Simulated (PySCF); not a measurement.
C3H7F3GeO: results and run times by method

C3H7F3GeO (SMILES CO[CH2][GeH2][C](F)(F)F) has 15 atoms, and is taken here as neutral and with spin multiplicity 1. A TDDFT calculation at the PBE0/def2-SVPD level (246 basis functions) needed 1.7 min in PySCF, on 1 thread of an Arm Neoverse N1.

Neighbour distances include: Ge–C 1.98 to 2.01 Å, C–F 1.34 to 1.35 Å, C–O 1.41 Å, Ge–H 1.49 to 1.50 Å. TDDFT calculations with polarisability, run with PySCF 2.14.0 (with in-house routines). Settings: density fitting.

Method  Basis                      Lowest singlet excitation (eV)  HOMO–LUMO gap (eV)  Wall time  Hardware                                       Notes
BP86    def2-SVPD (246 functions)  6.00                            6.00                83 s       1 thread, Arm Neoverse N1                      3 singlets and 5 triplets; Tamm–Dancoff
PBE0    def2-SVPD (246 functions)  6.97                            8.18                1.7 min    1 thread, Arm Neoverse N1                      6 singlets and 2 triplets; also fields on a grid
ωB97X   3-21G (99 functions)       8.11                            12.93               15 s       1 thread, Intel Xeon 6975P-C (Granite Rapids)  6 singlets and 2 triplets; also fields on a grid

No ratio to BP86/def2-SVPD is drawn for PBE0/def2-SVPD or ωB97X/3-21G, since the runs differ in hardware or settings.

Times are wall-clock times, each measured once on a shared host, where other jobs can slow it. Results belong to these settings; their convergence is not shown here.
